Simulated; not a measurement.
How long does CCSD(T) take for ZnGaNH4?

ZnGaNH4 has 7 atoms, and is taken here as neutral and with spin multiplicity 1. A run at the CCSD(T)/def2-TZVP level (151 basis functions) took 52 s, on 2 threads of an Intel Xeon Platinum 8259CL (Cascade Lake). Every run below took under a minute.

Neighbour distances include: Zn–Ga 2.87 Å, Ga–N 2.16 Å, Zn–N 1.97 Å, Zn–H 1.55 to 1.72 Å. Single points, computed with an electronic-structure code. Hardware for each run: 2 threads of an Intel Xeon Platinum 8259CL (Cascade Lake).

Method   Basis                       Energy (hartree)  Correlation energy (hartree)  HOMO–LUMO gap (eV)  Dipole (D)  Wall time  Notes
PBE0     def2-TZVPD (178 functions)  −3760.86075       –                             4.35                2.69        6.6 s      also forces
CCSD(T)  def2-TZVP (151 functions)   −3758.92345       −1.08089                      –                   –           52 s       15 frozen orbitals

No ratio is drawn from the two times, since the runs differ in settings.

The CCSD(T)/def2-TZVP run was launched with:
    dft run input.yaml --threads 2 --pin off --max-ram 4350MiB --events-out events.jsonl --progress --plain --runs-dir runs

Each time is the wall time of a single run on a shared host, where other jobs can slow it. The program was a development build of December 2026, and later builds may differ in speed. Unless noted, its times include a search for a lower state from other starts. The results hold for the settings shown, and need not be converged.
